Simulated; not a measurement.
What r²SCAN and CCSD(T) cost for CH5AlBFO

CH5AlBFO (SMILES B[O][Al]([CH3])[F]) has 10 atoms, and is taken here as neutral and with spin multiplicity 1. A run at the CCSD(T)/def2-SVP level (99 basis functions) finished in 6.3 s, on 2 threads of an Arm Neoverse V1. Every run below took under ten seconds.

Neighbour distances include: Al–F 1.68 Å, Al–O 1.71 Å, Al–C 1.94 Å, B–O 1.34 Å. Single points, computed with an electronic-structure code. Hardware for each run: 2 threads of an Arm Neoverse V1.

Method   Basis                       Energy (hartree)  Correlation energy (hartree)  HOMO–LUMO gap (eV)  Dipole (D)  Wall time  Notes
PBE0     def2-TZVPD (242 functions)  −483.36483        –                             7.13                2.31        8.4 s      also forces
MP2      def2-TZVPP (236 functions)  −482.82025        −0.83860                      –                   –           4.5 s      9 frozen orbitals
CCSD(T)  def2-SVP (99 functions)     −482.31387        −0.71096                      –                   –           6.3 s      9 frozen orbitals

No ratio to PBE0/def2-TZVPD is drawn for MP2/def2-TZVPP or CCSD(T)/def2-SVP, since the runs differ in settings.

Another geometry was used too. Neighbour distances include: Al–F 1.65 Å, Al–O 1.67 Å, Al–C 1.98 Å, B–O 1.33 Å. Single point, computed with an electronic-structure code. Settings: def2-SVP (99 functions); no search from other starts. r²SCAN-D4 took 1.7 s on 2 threads of an Arm Neoverse V1. Result: energy −483.21757 hartree.

The CCSD(T)/def2-SVP run was launched with:
    dft run input.yaml --threads 2 --pin off --max-ram 4350MiB --events-out events.jsonl --progress --plain --runs-dir runs

Each time is the wall time of a single run on a shared host, where other jobs can slow it. The program was a development build of December 2026, and later builds may differ in speed. Unless noted, its times include a search for a lower state from other starts. The results hold for the settings shown, and need not be converged.
